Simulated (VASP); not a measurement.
# The cost of calculations on Mn3InC

The system is a crystal of composition Mn3InC. A relaxation of cell and atoms at the r²SCAN level (5 atoms, 7×7×7 k mesh) needed 30 min in VASP, with 1 MPI rank on an Intel Xeon Platinum 8259CL (Cascade Lake).

Starting cell: 5 atoms, space group Pm-3m, edges of 3.949 Å, angles of 90°, 12.31 Å³ per atom. Relaxations of cell and atoms, computed with VASP 6.6.1. Further output: populations. Settings: plane waves to 600 eV with PAW (C, In_d, Mn_pv); spin-polarised.

| Method | k mesh | Relaxed volume (Å³/atom) | Gap (eV) | Net moment (μB) | Wall time | Hardware |
| --- | --- | --- | --- | --- | --- | --- |
| LDA | 6×6×6 | 11.15 | none | 3.81 | 3.2 min | 1 MPI rank, Intel Xeon |
| PBEsol | 6×6×6 | 11.65 | none | 0.69 | 5.8 min | 1 MPI rank, AMD EPYC (Zen 5) |
| r²SCAN | 7×7×7 | 13.57 | none | 10.00 | 30 min | 1 MPI rank, Intel Xeon Platinum 8259CL (Cascade Lake) |

No ratio to LDA is drawn for r²SCAN, since the runs differ in hardware and settings.

The r²SCAN run was launched with `mpirun -np 1 vasp_std > vasp.out`.

Times are wall-clock times, each measured once on a host shared with other jobs, which makes it rough. The results hold for the settings shown, and need not be converged.
